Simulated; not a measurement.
# The cost of calculations on CCl2Si

CCl2Si (SMILES [Si]=C(Cl)Cl) has 4 atoms, and is taken here as neutral and with spin multiplicity 3, which need not be its ground state. A run at the r²SCAN-D4/def2-SVP level (68 basis functions) needed 3.9 s, on 1 thread of an Intel Xeon Platinum 8488C (Sapphire Rapids). Every run below took under ten seconds.

Neighbour distances: C–Cl 1.73 Å, Si–C 1.90 Å. Single points, computed with an electronic-structure code. Settings: unrestricted. Each run used 1 thread of an Intel Xeon Platinum 8488C (Sapphire Rapids).
- r²SCAN-D4 (def2-SVP, 68 functions; no search from other starts): 3.9 s; energy −1247.35980 hartree
- HF (STO-3G, 32 functions): 0.60 s; energy −1232.04777 hartree

No cost ratio is given, since the runs differ in settings.

The r²SCAN-D4/def2-SVP run was launched with `dft run input.yaml --threads 1 --pin off --max-ram 2610MiB --events-out events.jsonl --progress --plain --runs-dir runs`.

Times are wall-clock times, each measured once on a host shared with other jobs, which makes it rough. The program was a development build of December 2026, and later builds may differ in speed. Unless noted, its times include a search for a lower state from other starts. Results belong to these settings; their convergence is not shown here.
